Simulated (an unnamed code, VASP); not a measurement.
How long does r²SCAN take for W2Zn?

The system is a crystal of composition W2Zn. A relaxation of cell and atoms at the r²SCAN level (6 atoms, 4×4×4 k mesh) finished in 2.1 min in the unnamed code, on 1 thread of an Intel Xeon 6975P-C (Granite Rapids).

Starting cell: 6 atoms, space group Fd-3m, edges of 5.601 Å, angles of 60°, 20.70 Å³ per atom. Relaxation of cell and atoms, run with the unnamed code. Settings: plane waves to 500 eV with PAW; a 4×4×4 k mesh; no spin polarisation. r²SCAN took 2.1 min on 1 thread of an Intel Xeon 6975P-C (Granite Rapids). Result: relaxed volume 48.76 Å³/atom, no gap.

Starting cell: 6 atoms, space group Fd-3m, edges of 5.086 Å, angles of 60°, 15.50 Å³ per atom. Relaxation of cell and atoms, run with VASP 6.6.1. Settings: plane waves to 600 eV with PAW (W_sv, Zn); a 4×4×4 k mesh; no spin polarisation; PBE. Result: relaxed volume 17.53 Å³/atom, no gap.

The r²SCAN run was launched with:
    dft run input.yaml --threads 1 --pin off --max-ram 2560MiB --backend cpu --events-out ev --progress --plain --runs-dir out

Each time is the wall time of a single run on a shared host, where other jobs can slow it. The times of the unnamed code are those of a development build of December 2026. The results hold for the settings shown, and need not be converged.
